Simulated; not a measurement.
The cost of calculations on B2SiH2OF

B2SiH2OF has 7 atoms, and is taken here as neutral and with spin multiplicity 2. A run at the r²SCAN-D4/def2-SVP level (84 basis functions) needed 4.8 s, on 1 thread of an Arm Neoverse V2. Every run below took under ten seconds.

Neighbour distances include: Si–F 1.64 Å, B–Si 1.95 Å, B–O 1.20 Å, B–B 1.66 Å. Single points, run with an electronic-structure code. Settings: unrestricted. Each run used 1 thread of an Arm Neoverse V2.

Method     Basis                    Energy (hartree)  Wall time  Notes
r²SCAN-D4  def2-SVP (84 functions)  −515.08539        4.8 s      no search from other starts
HF         STO-3G (31 functions)    −507.39678        0.26 s

No cost ratio is given, since the runs differ in settings.

The r²SCAN-D4/def2-SVP run was launched with:
    dft run input.yaml --threads 1 --pin off --max-ram 2610MiB --events-out events.jsonl --progress --plain --runs-dir runs

Each time is the wall time of a single run on a host shared with other jobs, which makes it rough. The program was a development build of December 2026, and later builds may differ in speed. Unless noted, its times include a search for a lower state from other starts. The results hold for the settings shown, and need not be converged.
